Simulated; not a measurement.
# PtI4: results and run times by method

The system is a crystal of composition PtI4. A run at the r²SCAN level (5 atoms, 8×8×8 k mesh) finished in 84 s, on 1 thread of an Arm Neoverse V1. Every run below took under five minutes.

Cell: 5 atoms, space group I4/mmm, edges of 6.840 Å, angles of 131.4°, 131.4° and 71.2°, 35.29 Å³ per atom. Single points with forces and stress, run with an electronic-structure code. Settings: an 8×8×8 k mesh; no spin polarisation. Each one ran with 1 thread of an Arm Neoverse V1.
- PBE (plane waves to 420 eV with PAW; also bands on a path, DOS, Bader charges and populations): 2.6 min; no gap, pressure 0.0 GPa, largest force 0.001 eV/Å
- r²SCAN (plane waves to 500 eV with PAW): 84 s; no gap, pressure −0.8 GPa, largest force 0.136 eV/Å

No cost ratio is given, since the runs differ in settings.

The r²SCAN run was launched with `dft run input.yaml --threads 1 --pin off --max-ram 2560MiB --backend cpu --events-out ev --progress --plain --runs-dir out`.

Times are wall-clock times, each measured once on a host shared with other jobs, which makes it rough. The times of the program are those of a development build of December 2026. The results hold for the settings shown, and need not be converged.
